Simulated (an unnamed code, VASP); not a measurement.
# How long does r²SCAN take for CaRu2O5?

The system is a crystal of composition CaRu2O5. A run at the r²SCAN level (8 atoms, 6×6×8 k mesh) took 98 s in the unnamed code, on 1 thread of an Intel Xeon Platinum 8488C (Sapphire Rapids).

Starting cell: 8 atoms, space group P6/mmm, edges of 6.589, 6.589 and 3.775 Å, angles of 90°, 90° and 120°, 17.74 Å³ per atom. Relaxation of cell and atoms, computed with VASP 6.6.1. Further output: populations. Settings: plane waves to 600 eV with PAW (Ca_sv, O, Ru_pv); a 6×6×8 k mesh; spin-polarised; PBE. Result: relaxed volume 17.66 Å³/atom, no gap.

Another cell: 8 atoms, space group P6/mmm, edges of 6.603, 6.603 and 3.743 Å, angles of 90°, 90° and 120°, 17.67 Å³ per atom. Single point with forces, stress and populations, run with the unnamed code. Settings: plane waves to 500 eV with PAW; a 6×6×8 k mesh; spin-polarised. r²SCAN took 98 s on 1 thread of an Intel Xeon Platinum 8488C (Sapphire Rapids). Result: no gap, pressure −2.7 GPa, net moment 1.43 μB.

The r²SCAN run was launched with `dft run input.yaml --threads 1 --pin off --max-ram 2560MiB --backend cpu --events-out ev --progress --plain --runs-dir out`.

Times are wall-clock times, each measured once on a shared host, where other jobs can slow it. The unnamed code was a development build of December 2026, and later builds may differ in speed. With spin, its times can include a search for a lower state. Some runs may not have reached the lowest state. The results hold for the settings shown, and need not be converged.
